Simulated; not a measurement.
# The cost of calculations on C4H4F2O2S

C4H4F2O2S (SMILES O=S1(=O)C=C(F)C(F)C1) has 13 atoms, and is taken here as neutral and with spin multiplicity 1. A run at the CCSD(T)/def2-SVP level (150 basis functions) took 65 s, on 4 threads of an Arm Neoverse V1. Every run below took under five minutes.

Neighbour distances include: S–O 1.46 Å, C–S 1.78 to 1.84 Å, C–F 1.32 to 1.38 Å, C–C 1.33 to 1.52 Å. Single points, computed with an electronic-structure code. Each run used 4 threads of an Arm Neoverse V1.

| Method | Basis | Energy (hartree) | Correlation energy (hartree) | Wall time | Notes |
| --- | --- | --- | --- | --- | --- |
| MP2 | def2-TZVPP (346 functions) | −901.86754 | −1.79066 | 14 s | 13 frozen orbitals |
| CCSD(T) | def2-SVP (150 functions) | −900.74968 | −1.48539 | 65 s | 13 frozen orbitals |

No cost ratio is given, since the runs differ in settings.

Another geometry was used too. Neighbour distances include: S–O 1.43 Å, C–S 1.80 to 1.84 Å, C–F 1.34 to 1.38 Å, C–C 1.32 to 1.51 Å. Single point, computed with an electronic-structure code. Settings: def2-SVP (150 functions); no search from other starts. r²SCAN-D4 took 3.3 s on 4 threads of an Arm Neoverse V1. Result: energy −902.27030 hartree.

The CCSD(T)/def2-SVP run was launched with `dft run input.yaml --threads 4 --pin off --max-ram 7830MiB --events-out events.jsonl --progress --plain --runs-dir runs`.

Each time is the wall time of a single run on a shared host, where other jobs can slow it. The program was a development build of December 2026, and later builds may differ in speed. Unless noted, its times include a search for a lower state from other starts. The results hold for the settings shown, and need not be converged.
